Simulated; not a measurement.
# How long does CCSD(T) take for C6H9BO?

C6H9BO (SMILES CB(C)c1ccoc1) has 17 atoms, and is taken here as neutral and with spin multiplicity 1. A run at the CCSD(T)/def2-SVP level (157 basis functions) took 47 s, on 4 threads of an Arm Neoverse V1. Every run below took under a minute.

Neighbour distances: C–O 1.35 to 1.37 Å, C–C 1.37 to 1.45 Å, B–C 1.55 to 1.58 Å, C–H 1.09 to 1.12 Å. Single points, run with an electronic-structure code. Hardware for each run: 4 threads of an Arm Neoverse V1.

| Method | Basis | Energy (hartree) | Correlation energy (hartree) | Wall time | Notes |
| --- | --- | --- | --- | --- | --- |
| MP2 | def2-TZVPP (374 functions) | −333.42321 | −1.31490 | 12 s | 8 frozen orbitals |
| CCSD(T) | def2-SVP (157 functions) | −332.91895 | −1.17910 | 47 s | 8 frozen orbitals |

No ratio is drawn from the two times, since the runs differ in settings.

Another geometry was used too. Neighbour distances: C–O 1.34 to 1.35 Å, C–C 1.35 to 1.43 Å, B–C 1.55 to 1.58 Å, C–H 1.07 to 1.09 Å. Single point, computed with an electronic-structure code. Settings: def2-SVP (157 functions); no search from other starts. r²SCAN-D4 took 2.1 s on 4 threads of an Arm Neoverse V1. Result: energy −333.68340 hartree.

The CCSD(T)/def2-SVP run was launched with `dft run input.yaml --threads 4 --pin off --max-ram 7830MiB --events-out events.jsonl --progress --plain --runs-dir runs`.

Times are wall-clock times, each measured once on a shared host, where other jobs can slow it. The program was a development build of December 2026, and later builds may differ in speed. Unless noted, its times include a search for a lower state from other starts. Results belong to these settings; their convergence is not shown here.
